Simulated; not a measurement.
# Na4Ti5O12 at 2 levels of theory: results, times and hardware

The system is a periodic cell of composition Na4Ti5O12. A run at the r²SCAN level (21 atoms, 5×5×3 k mesh) needed 66 s, on 1 thread of an Arm Neoverse V1. Every run below took under five minutes.

Cell: 21 atoms, space group P-3, edges of 5.315, 5.315 and 9.544 Å, angles of 90°, 90° and 120°, 11.12 Å³ per atom. Single points with forces and stress, computed with an electronic-structure code. Settings: no spin polarisation.

| Method | Basis | k mesh | Gap (eV) | Pressure (GPa) | Largest force (eV/Å) | Wall time | Hardware | Notes |
| --- | --- | --- | --- | --- | --- | --- | --- | --- |
| PBE | PAW, 420 eV | 6×6×2 | 2.67 | 3.8 | 0.111 | 12 s | 4 threads, Arm Neoverse N1 |  |
| r²SCAN | PAW, 500 eV | 5×5×3 | 3.05 | −0.7 | 0.235 | 66 s | 1 thread, Arm Neoverse V1 | also populations and field gradients |

No cost ratio is given, since the runs differ in hardware and settings.

The r²SCAN run was launched with `dft run input.yaml --threads 1 --pin off --max-ram 2560MiB --backend cpu --events-out ev --progress --plain --runs-dir out`.

Times are wall-clock times, each measured once on a host shared with other jobs, which makes it rough. The program was a development build of December 2026, and later builds may differ in speed. Gaps are read on the k mesh, which can miss the band edges. Results belong to these settings; their convergence is not shown here.
